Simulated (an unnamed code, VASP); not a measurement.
# What HSE06 cost for Ga6N6

The system is a slab of composition Ga6N6. A run at the HSE06 level (12 atoms, 4×3×1 k mesh) took 8.9 s in the unnamed code, on one NVIDIA GB300 GPU and 8 threads of an Arm Neoverse V2.

Starting cell: 12 atoms, edges of 3.184, 5.181 and 20.435 Å, angles of 90°. Relaxation of the atoms, run with the unnamed code. Further output: fields on a grid. Settings: plane waves to 500 eV with PAW (an earlier set); an 8×6×1 k mesh; no spin polarisation. r²SCAN took 2.9 min on 4 threads of an Intel Xeon Platinum 8259CL (Cascade Lake). Result: gap 1.99 eV.

Another structure of this composition: 12 atoms, edges of 3.181, 4.498 and 20.952 Å, angles of 90°. Single point with forces, populations and analysis of states, computed with the unnamed code. Settings: plane waves to 420 eV with PAW; a 4×3×1 k mesh; no spin polarisation. HSE06 took 8.9 s on one NVIDIA GB300 GPU and 8 threads of an Arm Neoverse V2. Result: gap 2.86 eV, largest force 0.242 eV/Å.

Another structure of this composition, at the start: 12 atoms, edges of 3.180, 5.166 and 22.426 Å, angles of 90°. Relaxation of the atoms, computed with VASP 6.6.1. Settings: plane waves to 520 eV with PAW (Ga_d, N); an 8×6×1 k mesh; no spin polarisation; PBEsol. Result: gap 1.66 eV.

The r²SCAN run was launched with `dft run input.yaml --threads 4 --pin off --max-ram 10240MiB --backend cpu --events-out ev --progress --plain --runs-dir out`.

Each time is the wall time of a single run on a shared host, where other jobs can slow it. Other jobs may have used the GPU too. The times of the unnamed code are those of a development build of December 2026. Gaps lie between the cell's highest filled and lowest empty level on the k mesh. Results belong to these settings; their convergence is not shown here.
